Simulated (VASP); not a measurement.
# The cost of calculations on La3Al

The system is a crystal of composition La3Al. A run at the r²SCAN level (4 atoms, 7×7×7 k mesh) finished in 3.6 min in VASP, with 1 MPI rank on an Intel Xeon Platinum 8488C (Sapphire Rapids).

Cell: 4 atoms, space group Pm-3m, edges of 4.977 Å, angles of 90°, 30.83 Å³ per atom. Single points, run with VASP 6.6.1. Settings: plane waves to 520 eV with PAW (Al, La); no spin polarisation. Each run used 1 MPI rank on an Intel Xeon Platinum 8488C (Sapphire Rapids).
- PBEsol (5×5×5 mesh): 33 s; no gap, pressure −2.1 GPa
- r²SCAN (7×7×7 mesh): 3.6 min; no gap, pressure 0.3 GPa

No cost ratio is given, since the runs differ in settings. The time of r²SCAN includes a first step with PBE, which took 43 s.

Each step of the r²SCAN run was launched with `mpirun -np 1 vasp_std > vasp.out`.

Each time is the wall time of a single run on a shared host, where other jobs can slow it. Results belong to these settings; their convergence is not shown here.
